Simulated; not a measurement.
What RPBE and PBE0-DH cost for C3H9Ge

C3H9Ge has 13 atoms, and is taken here with a charge of −2 and with spin multiplicity 2. A run at the PBE0-DH/def2-mTZVPP level (138 basis functions) finished in 43 s, on 2 threads of an Arm Neoverse V1.

Neighbour distances: Ge–C 2.07 Å, C–H 1.10 to 1.11 Å. Single point, run with an electronic-structure code. Settings: cc-pVTZ-DK (259 functions); unrestricted; no search from other starts. RPBE-D3(BJ)-ATM took 12 s on 2 threads of an Arm Neoverse V1. Result: energy −2218.41506 hartree.

Another geometry was used too. Neighbour distances: Ge–C 2.32 Å, C–H 1.24 Å. The geometry need not be a minimum. Single point with forces, computed with an electronic-structure code. Settings: def2-mTZVPP (138 functions); unrestricted. PBE0-DH (12 frozen orbitals) took 43 s on 2 threads of an Arm Neoverse V1. Result: energy −2195.87316 hartree.

The PBE0-DH/def2-mTZVPP run was launched with:
    dft run in.yaml --threads 2 --pin off --events-out ev --progress --plain --max-ram 4352MiB

Each time is the wall time of a single run on a host shared with other jobs, which makes it rough. The program was a development build of December 2026, and later builds may differ in speed. Unless noted, its times include a search for a lower state from other starts. Results belong to these settings; their convergence is not shown here.
